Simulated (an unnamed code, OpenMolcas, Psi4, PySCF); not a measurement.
# How long does CCSD(T) take for InOCl2?

InOCl2 (SMILES [O][In]([Cl])[Cl]) has 4 atoms, and is taken here as neutral and with spin multiplicity 2. A run at the CCSD(T)/def2-TZVPP level (165 basis functions) finished in 47 s in the unnamed code, on 4 threads of an Intel Xeon 6975P-C (Granite Rapids).

Neighbour distances: In–Cl 2.29 Å, In–O 1.99 Å. Single points, run with the unnamed code. Settings: unrestricted; core potential.

| Method | Basis | Energy (hartree) | Correlation energy (hartree) | Dipole (D) | Wall time | Hardware | Notes |
| --- | --- | --- | --- | --- | --- | --- | --- |
| BLYP-D4 | def2-TZVPP (165 functions) | −1185.80561 | – | – | 5.5 s | 4 threads, Intel Xeon 6975P-C (Granite Rapids) |  |
| revPBE-D4 | def2-TZVPP (165 functions) | −1185.71709 | – | – | 4.9 s | 4 threads, Intel Xeon 6975P-C (Granite Rapids) |  |
| B97M-V | def2-TZVPP (165 functions) | −1185.59518 | – | – | 12 s | 4 threads, Intel Xeon 6975P-C (Granite Rapids) |  |
| r²SCAN-D4 | def2-TZVPP (165 functions) | −1185.83176 | – | 0.18 | 9.5 s | 4 threads, Intel Xeon 6975P-C (Granite Rapids) | also forces |
| HF | def2-SVPD (109 functions) | −1182.80383 | – | – | 30 s | 1 thread, Arm Neoverse V1 |  |
| HSE06-D4 | def2-TZVPP (165 functions) | −1185.45480 | – | – | 7.5 s | 4 threads, Intel Xeon 6975P-C (Granite Rapids) |  |
| LC-ωPBE | def2-TZVPP (165 functions) | −1185.58155 | – | – | 6.0 s | 4 threads, Intel Xeon 6975P-C (Granite Rapids) |  |
| PBE0-D4 | def2-TZVPP (165 functions) | −1185.47455 | – | – | 6.0 s | 4 threads, Intel Xeon 6975P-C (Granite Rapids) |  |
| PBE-QIDH | def2-TZVPP (165 functions) | −1185.08711 | – | – | 13 s | 4 threads, Intel Xeon 6975P-C (Granite Rapids) | 15 frozen orbitals |
| MP2 | def2-QZVPP (279 functions) | −1184.30959 | −1.07276 | – | 26 s | 4 threads, Intel Xeon 6975P-C (Granite Rapids) | 15 frozen orbitals |
| RPA@PBE | def2-TZVPP (165 functions) | −1184.43670 | −1.30046 | – | 12 s | 4 threads, Intel Xeon 6975P-C (Granite Rapids) | 15 frozen orbitals |
| CCSD(T) | def2-TZVPP (165 functions) | −1184.10038 | −0.89408 | – | 47 s | 4 threads, Intel Xeon 6975P-C (Granite Rapids) | 15 frozen orbitals |

No ratio to BLYP-D4/def2-TZVPP is drawn for the higher levels, because of different settings or searches for a lower state.

The geometry is the same as above. Single points, computed with Psi4 1.11. Settings: def2-SVPD (109 functions); unrestricted; core potential.

| Method | Energy (hartree) | Correlation energy (hartree) | Dipole (D) | Notes |
| --- | --- | --- | --- | --- |
| PBE | −1184.99409 | – | 0.33 |  |
| M06-L | −1185.59408 | – | 0.18 |  |
| HF | −1182.80383 | – | 0.44 | also forces |
| PBE0 | −1185.06746 | – | 0.31 |  |
| B2PLYP | −1184.83355 | – | – | 15 frozen orbitals; density fitting for correlation |
| MP2 | −1183.32185 | −0.51802 | – | 15 frozen orbitals |
| MP3 | −1183.35430 | −0.55047 | – | 15 frozen orbitals |

The geometry is the same as above. Single points, computed with PySCF 2.14.0. Settings: def2-SVPD (109 functions); unrestricted; core potential. Each run used 1 thread of an Arm Neoverse V1.

| Method | Energy (hartree) | Dipole (D) | Notes |
| --- | --- | --- | --- |
| PBE | −1184.99409 | 0.33 |  |
| r²SCAN | −1185.42774 | 0.25 |  |
| PBE0 | −1185.06746 | 0.31 |  |
| B2PLYP | −1184.83351 | – | 15 frozen orbitals |

The geometry is the same as above. Single points, computed with OpenMolcas 26.06. Settings: def2-SVPD (109 functions); unrestricted; core potential. Hardware for each run: 1 thread of an Arm Neoverse V2.

| Method | Energy (hartree) | Dipole (D) | Notes |
| --- | --- | --- | --- |
| PBE | −1184.99409 | 0.33 | also forces |
| r²SCAN | −1185.42764 | 0.25 |  |
| HF | −1182.80383 | 0.44 | also forces |
| B3LYP | −1185.53987 | 0.35 | also forces |

The CCSD(T)/def2-TZVPP run was launched with `dft run in.yaml --threads 4 --pin off --events-out ev --progress --plain --max-ram 10444MiB`.

Each time is the wall time of a single run on a host shared with other jobs, which makes it rough. The unnamed code was a development build of December 2026, and later builds may differ in speed. Unless noted, its times include a search for a lower state from other starts. The results hold for the settings shown, and need not be converged.
